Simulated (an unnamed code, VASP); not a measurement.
# PdCu: results and run times by method

The system is a crystal of composition PdCu. A relaxation of cell and atoms at the B3LYP level (2 atoms, 5×5×5 k mesh) finished in 55 s in the unnamed code, on one NVIDIA H100 GPU and 2 threads of an AMD EPYC 7R13 (Zen 3).

Starting cell: 2 atoms, space group Pm-3m, edges of 2.988 Å, angles of 90°, 13.34 Å³ per atom. Relaxations of cell and atoms, run with the unnamed code. Settings: no spin polarisation.

| Method | Basis | k mesh | Relaxed volume (Å³/atom) | Gap (eV) | Wall time | Hardware |
| --- | --- | --- | --- | --- | --- | --- |
| PBE | PAW, 420 eV | 6×6×6 | 13.72 | none | 2.7 s | 1 thread, Arm Neoverse V2 |
| r²SCAN | PAW, 500 eV | 9×9×9 | 13.24 | none | 5.5 s | 2 threads, Intel Xeon Platinum 8259CL (Cascade Lake) |
| HF | PAW, 420 eV | 5×5×5 | 16.50 | none | 69 s | 1 × NVIDIA H100 + 2 threads, AMD EPYC 7R13 (Zen 3) |
| B3LYP | PAW, 420 eV | 5×5×5 | 14.28 | none | 55 s | 1 × NVIDIA H100 + 2 threads, AMD EPYC 7R13 (Zen 3) |
| HSE06 | PAW, 420 eV | 5×5×5 | 13.53 | none | 26 s | 1 × NVIDIA H100 + 2 threads, AMD EPYC 7R13 (Zen 3) |
| PBEsol0 | PAW, 420 eV | 5×5×5 | 13.01 | none | 20 s | 1 × NVIDIA H100 + 2 threads, AMD EPYC 7R13 (Zen 3) |

No ratio to PBE is drawn for the higher levels, since the runs differ in hardware and settings.

The starting cell is the same as at the start above. Relaxations of cell and atoms, computed with VASP 6.6.1. Settings: plane waves to 600 eV with PAW (Cu, Pd); no spin polarisation. Each one ran with 1 MPI rank on an Intel Xeon Platinum 8488C (Sapphire Rapids).

| Method | k mesh | Relaxed volume (Å³/atom) | Gap (eV) |
| --- | --- | --- | --- |
| PBE | 9×9×9 | 13.71 | none |
| r²SCAN | 12×12×12 | 13.28 | none |
| HF | 5×5×5 | 16.39 | none |
| HSE06 | 5×5×5 | 13.58 | none |

Each step of the HSE06 (VASP) run was launched with `mpirun -np 1 vasp_std > vasp.out`.

Times are wall-clock times, each measured once on a shared host, where other jobs can slow it. Other jobs may have used the GPU too. The times of the unnamed code are those of a development build of December 2026. Results belong to these settings; their convergence is not shown here.
